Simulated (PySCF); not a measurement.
# How long does PBE0 take for C7H5F3O?

C7H5F3O (SMILES FC1=C(C(F)F)C2C=CC1O2) has 16 atoms, and is taken here as neutral and with spin multiplicity 1. An NMR calculation at the PBE0/pcSseg-1 level (212 basis functions) needed 29 s in PySCF, on 2 threads of an Intel Xeon Platinum 8581C (Emerald Rapids). Every run below took under five minutes.

Neighbour distances: C–F 1.32 to 1.36 Å, C–O 1.41 to 1.42 Å, C–C 1.33 to 1.54 Å, C–H 1.09 to 1.10 Å. NMR calculations, run with PySCF 2.14.0 (with in-house routines). Settings: density fitting. Each one ran with 2 threads of an Intel Xeon Platinum 8581C (Emerald Rapids).
- KT2 (pcSseg-2, 466 functions): 92 s; mean C shielding 54.3 ppm, mean H shielding 24.73 ppm, HOMO–LUMO gap 3.59 eV
- PBE0 (pcSseg-1, 212 functions; also field gradients and fields on a grid): 29 s; mean C shielding 54.4 ppm, mean H shielding 24.92 ppm, HOMO–LUMO gap 5.84 eV

No cost ratio is given, since the runs differ in settings.

Times are wall-clock times, each measured once on a host shared with other jobs, which makes it rough. The results hold for the settings shown, and need not be converged.
